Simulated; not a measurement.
# CH4AlFSe: results and run times by method

CH4AlFSe has 8 atoms, and is taken here as neutral and with spin multiplicity 1. A run at the CCSD(T)/def2-TZVPP level (208 basis functions) took 13 s, on 8 threads of an Intel Xeon 6975P-C (Granite Rapids). Every run below took under a minute.

Neighbour distances include: Al–Se 2.31 Å, Al–F 1.65 Å, Al–C 1.93 Å, Se–H 1.47 Å. The geometry need not be a minimum. Single points, computed with an electronic-structure code. Each one ran with 8 threads of an Intel Xeon 6975P-C (Granite Rapids).

| Method | Basis | Energy (hartree) | Correlation energy (hartree) | HOMO–LUMO gap (eV) | Wall time | Notes |
| --- | --- | --- | --- | --- | --- | --- |
| BLYP-D4 | def2-TZVPP (208 functions) | −2784.56280 | – | – | 0.65 s |  |
| PBE-D4 | def2-TZVPP (208 functions) | −2783.89585 | – | – | 0.70 s |  |
| B97M-V | def2-TZVPP (208 functions) | −2784.01262 | – | – | 2.2 s |  |
| r²SCAN-D4 | def2-TZVPP (208 functions) | −2784.44325 | – | – | 1.2 s |  |
| B3LYP-D4 | def2-TZVPP (208 functions) | −2784.61669 | – | – | 0.85 s |  |
| PBE0-D4 | def2-TZVPP (208 functions) | −2784.00395 | – | 6.92 | 1.0 s |  |
| ωB97M-V | def2-TZVPP (208 functions) | −2784.34308 | – | – | 2.6 s |  |
| PBE-QIDH | def2-TZVPP (208 functions) | −2783.58026 | – | – | 1.9 s | 16 frozen orbitals |
| MP2 | def2-QZVPP (393 functions) | −2782.79223 | −1.12433 | – | 4.8 s | 16 frozen orbitals |
| RPA@PBE | def2-TZVPP (208 functions) | −2782.78146 | −1.22747 | – | 1.5 s | 16 frozen orbitals |
| CCSD(T) | def2-TZVPP (208 functions) | −2782.43785 | −0.83131 | – | 13 s | 16 frozen orbitals |

At the same numerical settings on the same kind of machine, PBE-QIDH/def2-TZVPP took about 0.84 times as long as B97M-V/def2-TZVPP, RPA@PBE/def2-TZVPP about 0.68 times and CCSD(T)/def2-TZVPP about 5.9 times. A ratio under one can come from fewer iterations or a quieter host. No ratio to B97M-V/def2-TZVPP is drawn for B3LYP-D4/def2-TZVPP or MP2/def2-QZVPP, because of different settings or a very short run.

The CCSD(T)/def2-TZVPP run was launched with `dft run in.yaml --threads 8 --pin off --events-out ev --progress --plain --max-ram 19148MiB`.

Each time is the wall time of a single run on a host shared with other jobs, which makes it rough. The times of the program are those of a development build of December 2026. Unless noted, its times include a search for a lower state from other starts. Results belong to these settings; their convergence is not shown here.
